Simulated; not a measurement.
# How long does RPA@PBE take for VO?

VO has 2 atoms, and is taken here as neutral and with spin multiplicity 4, which need not be its ground state. A run at the RPA@PBE/def2-TZVPP level (95 basis functions) needed 10 s, on one NVIDIA H100 GPU and 2 threads of an AMD EPYC 7R13 (Zen 3). Every run below took under five minutes.

Neighbour distances: V–O 1.57 Å. Single points, computed with an electronic-structure code. Settings: def2-TZVPP (95 functions); unrestricted.

| Method | Energy (hartree) | Correlation energy (hartree) | Dipole (D) | Wall time | Hardware | Notes |
| --- | --- | --- | --- | --- | --- | --- |
| PBE | −1018.95186 | – | – | 6.0 s | 1 × NVIDIA H100 + 2 threads, AMD EPYC 7R13 (Zen 3) |  |
| r²SCAN | −1019.17872 | – | 3.42 | 7.5 s | 1 × NVIDIA H100 + 2 threads, AMD EPYC 7R13 (Zen 3) | also forces |
| HF | −1017.75412 | – | – | 10 s | 1 thread, AMD EPYC 7R13 (Zen 3) |  |
| B3LYP | −1019.25270 | – | – | 2.6 s | 1 × NVIDIA H100 + 2 threads, AMD EPYC 7R13 (Zen 3) |  |
| PBE0 | −1018.94459 | – | 3.54 | 2.4 s | 1 × NVIDIA H100 + 2 threads, AMD EPYC 7R13 (Zen 3) | also forces |
| r²SCAN0 | −1019.12118 | – | – | 2.6 s | 1 × NVIDIA H100 + 2 threads, AMD EPYC 7R13 (Zen 3) |  |
| B2PLYP | −1018.93171 | – | – | 2.9 s | 1 × NVIDIA H100 + 2 threads, AMD EPYC 7R13 (Zen 3) | 10 frozen orbitals |
| RPA@PBE | −1018.30852 | −0.62988 | – | 10 s | 1 × NVIDIA H100 + 2 threads, AMD EPYC 7R13 (Zen 3) | 10 frozen orbitals |

No ratio to PBE is drawn for the higher levels, because of different settings or searches for a lower state. ⟨S²⟩ of the unrestricted determinant reaches 4.17, against 3.75 for a pure spin state.

Neighbour distances at the start: V–O 1.57 Å. Geometry optimisations, computed with an electronic-structure code. Settings: def2-TZVPP (95 functions); unrestricted. Each run used 2 threads of an Arm Neoverse V2.

| Method | Energy (hartree) | Dipole (D) | Wall time | Notes |
| --- | --- | --- | --- | --- |
| PBE-D4 | −1018.95350 | 3.23 | 24 s |  |
| r²SCAN-D4 | −1019.17913 | 3.51 | 65 s |  |
| B3LYP-D4 | −1019.25517 | 3.63 | 25 s |  |
| B2PLYP | −1019.02749 | – | 46 s | 6 frozen orbitals |

No ratio to PBE-D4 is drawn for r²SCAN-D4, B3LYP-D4 or B2PLYP, because of possibly different numbers of steps.

The RPA@PBE run was launched with `dft run in.yaml --threads 2 --pin off --events-out ev --progress --plain --max-ram 16896MiB --backend cuda --devices 0, --max-vram 18GiB`.

Each time is the wall time of a single run on a shared host, where other jobs can slow it. Other jobs may have used the GPU too. The program was a development build of December 2026, and later builds may differ in speed. Unless noted, its times include a search for a lower state from other starts. Results belong to these settings; their convergence is not shown here.
